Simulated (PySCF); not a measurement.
# C3H5BO2: results and run times by method

C3H5BO2 (SMILES OB(O)C1C=C1) has 11 atoms, and is taken here as neutral and with spin multiplicity 1. An NMR calculation at the PBE0/pcSseg-1 level (127 basis functions) needed 9.8 s in PySCF, on 1 thread of an Arm Neoverse V1.

Neighbour distances include: B–O 1.35 to 1.37 Å, C–C 1.29 to 1.52 Å, B–C 1.57 Å, O–H 0.96 Å. NMR calculations with field gradients, computed with PySCF 2.14.0 (with in-house routines). Settings: density fitting. Hardware for each run: 1 thread of an Arm Neoverse V1.

| Method | Basis | Mean C shielding (ppm) | Mean H shielding (ppm) | HOMO–LUMO gap (eV) | Wall time |
| --- | --- | --- | --- | --- | --- |
| PBE0 | pcSseg-1 (127 functions) | 106.7 | 27.05 | 6.97 | 9.8 s |
| WP04 | pcSseg-0 (64 functions) | 101.7 | 29.08 | 6.22 | 4.7 s |

No cost ratio is given, since the runs differ in settings.

Each time is the wall time of a single run on a host shared with other jobs, which makes it rough. Results belong to these settings; their convergence is not shown here.
